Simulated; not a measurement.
How long does CCSD(T) take for C2H5AlO?

C2H5AlO (SMILES [OH][Al]1[CH2][CH2]1) has 9 atoms, and is taken here as neutral and with spin multiplicity 1. A run at the CCSD(T)/def2-TZVPP level (205 basis functions) took 21 s, on 2 threads of an AMD EPYC 9R45 (Zen 5).

Neighbour distances include: Al–O 1.69 Å, Al–C 1.89 Å, C–C 1.62 Å, O–H 0.96 Å. Single points, computed with an electronic-structure code. Hardware for each run: 2 threads of an AMD EPYC 9R45 (Zen 5).

Method      Basis                       Energy (hartree)  Correlation energy (hartree)  HOMO–LUMO gap (eV)  Dipole (D)  Wall time  Notes
BLYP-D4     def2-TZVPP (205 functions)  −396.90032        –                             3.09                –           1.1 s
revPBE-D4   def2-TZVPP (205 functions)  −396.85323        –                             3.22                –           1.0 s
B97M-V      def2-TZVPP (205 functions)  −396.85954        –                             3.55                –           3.9 s
r²SCAN-D4   def2-TZVPP (205 functions)  −396.82735        –                             3.75                1.56        2.0 s      also forces
HSE06-D4    def2-TZVPP (205 functions)  −396.63478        –                             4.38                –           1.4 s
PBE0-D4     def2-TZVPP (205 functions)  −396.64935        –                             5.15                –           1.3 s
r²SCANh-D4  def2-TZVPP (205 functions)  −396.81730        –                             4.46                –           2.0 s
PBE-QIDH    def2-TZVPP (205 functions)  −396.53532        –                             –                   –           2.4 s      8 frozen orbitals
MP2         def2-QZVPP (391 functions)  −396.20668        −0.70733                      –                   –           8.0 s      8 frozen orbitals
RPA@PBE     def2-TZVPP (205 functions)  −396.51504        −1.07213                      –                   –           2.8 s      8 frozen orbitals
CCSD(T)     def2-TZVPP (205 functions)  −396.19909        −0.71412                      –                   –           21 s       8 frozen orbitals

On like hardware and at like settings, PBE-QIDH/def2-TZVPP took about 2.3 times as long as BLYP-D4/def2-TZVPP, RPA@PBE/def2-TZVPP about 2.7 times and CCSD(T)/def2-TZVPP about 20 times. No ratio to BLYP-D4/def2-TZVPP is drawn for r²SCAN-D4/def2-TZVPP or MP2/def2-QZVPP, since the runs differ in settings.

The CCSD(T)/def2-TZVPP run was launched with:
    dft run in.yaml --threads 2 --pin off --events-out ev --progress --plain --max-ram 4352MiB

Each time is the wall time of a single run on a shared host, where other jobs can slow it. The program was a development build of December 2026, and later builds may differ in speed. Unless noted, its times include a search for a lower state from other starts. Results belong to these settings; their convergence is not shown here.
